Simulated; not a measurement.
# What PBE and HSE06 cost for Sn3Ge

The system is a crystal of composition Sn3Ge. A run at the HSE06 level (4 atoms, 4×4×4 k mesh) finished in 91 s, on 4 threads of an Arm Neoverse N1. Every run below took under five minutes.

Cell: 4 atoms, space group R3m, edges of 7.768 Å, angles of 33.7°, 32.13 Å³ per atom. Single points with forces and stress, computed with an electronic-structure code. Settings: no spin polarisation.

| Method | Basis | k mesh | Gap (eV) | Pressure (GPa) | Largest force (eV/Å) | Wall time | Hardware | Notes |
| --- | --- | --- | --- | --- | --- | --- | --- | --- |
| PBE | PAW, 420 eV | 6×6×6 | none | 1.8 | 0.049 | 8.2 s | 2 threads, Arm Neoverse V2 | also bands on a path |
| r²SCAN | PAW, 500 eV | 4×4×4 | none | 0.2 | 0.161 | 7.4 s | 4 threads, Arm Neoverse N1 |  |
| HSE06 | PAW, 420 eV | 4×4×4 | none | 0.1 | 0.092 | 91 s | 4 threads, Arm Neoverse N1 |  |

No ratio to PBE is drawn for r²SCAN or HSE06, since the runs differ in hardware and settings.

Starting cell: 4 atoms, space group R3m, edges of 7.882 Å, angles of 33.6°, 33.45 Å³ per atom. Relaxation of cell and atoms, computed with an electronic-structure code. Further output: fields on a grid. Settings: plane waves to 500 eV with PAW; a 6×6×6 k mesh; no spin polarisation. r²SCAN took 91 s on 2 threads of an Arm Neoverse V1. Result: relaxed volume 32.13 Å³/atom, no gap.

The HSE06 run was launched with `dft run input.yaml --threads 4 --pin off --max-ram 3686MiB --backend cpu --events-out ev --progress --plain --runs-dir out`.

Times are wall-clock times, each measured once on a shared host, where other jobs can slow it. The times of the program are those of a development build of December 2026. Results belong to these settings; their convergence is not shown here.
